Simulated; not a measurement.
How long does r²SCAN take for ZnCl6?

ZnCl6 has 7 atoms, and is taken here with a charge of −4 and with spin multiplicity 3, which need not be its ground state. A run at the r²SCAN-D4/def2-TZVPD level (327 basis functions) finished in 2.4 min, on 4 threads of an Intel Xeon at 2.5 GHz, building on an earlier run. Every run below took under five minutes.

Neighbour distances: Zn–Cl 2.24 to 2.25 Å. No bond of normal length joins ZnCl3, Cl, Cl and Cl, which come within 14.79 Å. Single points, run with an electronic-structure code. Settings: def2-TZVPD (327 functions); unrestricted; no search from other starts. Each run used 4 threads of an Intel Xeon at 2.5 GHz.

Method     Energy (hartree)  Wall time  Notes
PBE-D4     −4539.44979       2.2 min
r²SCAN-D4  −4540.63688       2.4 min    started from an earlier run

No cost ratio is given, since the runs differ in settings. The highest filled level lies above zero in at least one run, where the extra charge is then held only by the finite basis.

The r²SCAN-D4 run was launched with:
    dft run in.yaml --threads 4 --pin off --events-out ev --progress --plain --max-ram 4787MiB

Times are wall-clock times, each measured once on a host shared with other jobs, which makes it rough. The times of the program are those of a development build of December 2026. Results belong to these settings; their convergence is not shown here.
